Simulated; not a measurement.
# How long does CCSD(T) take for SnSiS2?

SnSiS2 (SMILES [Si]1#[S]#[Sn][S]1) has 4 atoms, and is taken here as neutral and with spin multiplicity 3, which need not be its ground state. A run at the CCSD(T)/def2-TZVP level (161 basis functions) took 3.4 min, on 2 threads of an Arm Neoverse V1. Every run below took under five minutes.

Neighbour distances: Sn–S 2.63 Å, Si–S 2.06 Å. Single points, computed with an electronic-structure code. Settings: unrestricted; core potential. Each one ran with 2 threads of an Arm Neoverse V1.

| Method | Basis | Energy (hartree) | Correlation energy (hartree) | Dipole (D) | Wall time | Notes |
| --- | --- | --- | --- | --- | --- | --- |
| PBE0 | def2-TZVPD (191 functions) | −1299.88918 | – | 0.50 | 16 s | also forces |
| CCSD(T) | def2-TZVP (161 functions) | −1298.22689 | −0.77825 | – | 3.4 min | 19 frozen orbitals |

No cost ratio is given, since the runs differ in settings.

The CCSD(T)/def2-TZVP run was launched with `dft run input.yaml --threads 2 --pin off --max-ram 4350MiB --events-out events.jsonl --progress --plain --runs-dir runs`.

Each time is the wall time of a single run on a host shared with other jobs, which makes it rough. The times of the program are those of a development build of December 2026. Unless noted, its times include a search for a lower state from other starts. Results belong to these settings; their convergence is not shown here.
